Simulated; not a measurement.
# The cost of calculations on SiN2H2IF

SiN2H2IF (SMILES F[Si]1(I)NN1) has 7 atoms, and is taken here as neutral and with spin multiplicity 3, which need not be its ground state. A run at the PBE0/def2-TZVPD level (234 basis functions) needed 3.3 min, on 1 thread of an Intel Xeon at 2.5 GHz (Skylake/Cascade Lake). Every run below took under five minutes.

Neighbour distances include: Si–I 2.41 Å, Si–F 1.61 Å, Si–N 1.71 to 1.72 Å, N–N 1.60 Å. Single point, run with an electronic-structure code. Settings: def2-TZVPD (234 functions); unrestricted; core potential. PBE0 took 3.3 min on 1 thread of an Intel Xeon at 2.5 GHz (Skylake/Cascade Lake). Result: energy −797.41225 hartree.

Another geometry was used too. Neighbour distances include: Si–I 2.42 Å, Si–F 1.59 Å, Si–N 1.71 Å, N–N 1.52 Å. Single point, computed with an electronic-structure code. Settings: def2-SVP (96 functions); unrestricted; no search from other starts; core potential. r²SCAN-D4 took 13 s on 1 thread of an Intel Xeon at 2.5 GHz (Skylake/Cascade Lake). Result: energy −797.36197 hartree.

The PBE0/def2-TZVPD run was launched with `dft run input.yaml --threads 1 --pin off --max-ram 2610MiB --events-out events.jsonl --progress --plain --runs-dir runs`.

Each time is the wall time of a single run on a shared host, where other jobs can slow it. The program was a development build of December 2026, and later builds may differ in speed. Unless noted, its times include a search for a lower state from other starts. The results hold for the settings shown, and need not be converged.
